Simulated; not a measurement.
# What PBE and r²SCAN cost for Nb5Ga8N13

The system is an interface cell of composition Nb5Ga8N13. A run at the r²SCAN level (26 atoms, 12×12×1 k mesh) finished in 1.8 min, on 4 threads of an Intel Xeon at 2.7 GHz. Every run below took under five minutes.

Cell: 26 atoms, edges of 3.190, 3.190 and 33.319 Å, angles of 90°, 90° and 120°. Single points with DOS, run with an electronic-structure code. Settings: a 12×12×1 k mesh; no spin polarisation. Hardware for each run: 4 threads of an Intel Xeon at 2.7 GHz.
- PBE (plane waves to 420 eV with PAW): 38 s; no gap
- r²SCAN (plane waves to 500 eV with PAW): 1.8 min; no gap

No ratio is drawn from the two times, since the runs differ in settings.

The r²SCAN run was launched with `dft run input.yaml --threads 4 --pin off --max-ram 11776MiB --backend cpu --events-out ev --progress --plain --runs-dir out`.

Each time is the wall time of a single run on a shared host, where other jobs can slow it. The times of the program are those of a development build of December 2026. Results belong to these settings; their convergence is not shown here.
